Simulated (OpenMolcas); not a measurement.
# The cost of calculations on C4H7N

C4H7N has 12 atoms, and is taken here with a charge of +1 and with spin multiplicity 2. A run at the CCSD(T)/6-31G* level (84 basis functions) needed 3.5 min in OpenMolcas, on 1 thread of an Arm Neoverse V1. Every run below took under five minutes.

Neighbour distances: C–N 1.15 Å, C–C 1.46 to 1.53 Å, C–H 1.09 to 1.10 Å. Single points, computed with OpenMolcas 26.06. Settings: 6-31G* (84 functions). Each run used 1 thread of an Arm Neoverse V1.

| Method | Energy (hartree) | Wall time | Notes |
| --- | --- | --- | --- |
| PBE | −210.68314 | 1.8 min | unrestricted |
| SVWN5 | −209.02732 | 80 s | unrestricted |
| M06-L | −210.93158 | 3.2 min | unrestricted |
| r²SCAN | −210.82639 | 3.2 min | unrestricted |
| HF | −209.60644 | 98 s | unrestricted |
| B3LYP | −210.95981 | 2.6 min | unrestricted |
| PBE0 | −210.69633 | 2.2 min | unrestricted |
| CCSD(T) | −210.29986 | 3.5 min | 5 frozen orbitals; restricted open-shell |

At the same numerical settings on the same kind of machine, r²SCAN took about 1.8 times as long as PBE, and PBE0 about 1.2 times. No ratio to PBE is drawn for CCSD(T), since the runs differ in settings.

The CCSD(T) run was launched with `pymolcas run.inp > run.log`.

Each time is the wall time of a single run on a host shared with other jobs, which makes it rough. Results belong to these settings; their convergence is not shown here.
